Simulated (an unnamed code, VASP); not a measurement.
# The cost of calculations on TlGaF6

The system is a crystal of composition TlGaF6. A relaxation of cell and atoms at the r²SCAN+rVV10 level (8 atoms, 6×6×6 k mesh) took 34 min in VASP, with 1 MPI rank on an Intel Xeon (Emerald Rapids).

Starting cell: 8 atoms, space group R-3m, edges of 4.505 Å, angles of 96.2°, 11.22 Å³ per atom. Relaxation of cell and atoms, run with VASP 6.6.1. Settings: plane waves to 660 eV with PAW (F, Ga_d, Tl_d); a 6×6×6 k mesh; no spin polarisation. r²SCAN+rVV10 took 34 min with 1 MPI rank on an Intel Xeon (Emerald Rapids). Result: relaxed volume 10.98 Å³/atom, gap 0.06 eV.

The time of r²SCAN+rVV10 includes a first relaxation with PBE, which took 10 min.

Starting cell: 8 atoms, edges of 4.612, 4.543 and 4.490 Å, angles of 96.6°, 96.4° and 96.6°, 11.51 Å³ per atom. Relaxation of cell and atoms, computed with the unnamed code. Further output: fields on a grid. Settings: plane waves to 420 eV with PAW; a 4×4×4 k mesh; no spin polarisation; PBEsol. Result: relaxed volume 13.27 Å³/atom, gap 2.75 eV.

Each step of the r²SCAN+rVV10 run was launched with `mpirun -np 1 vasp_std > vasp.out`.

Times are wall-clock times, each measured once on a shared host, where other jobs can slow it. The unnamed code was a development build of December 2026. Gaps are read on the k mesh, which can miss the band edges. The results hold for the settings shown, and need not be converged.
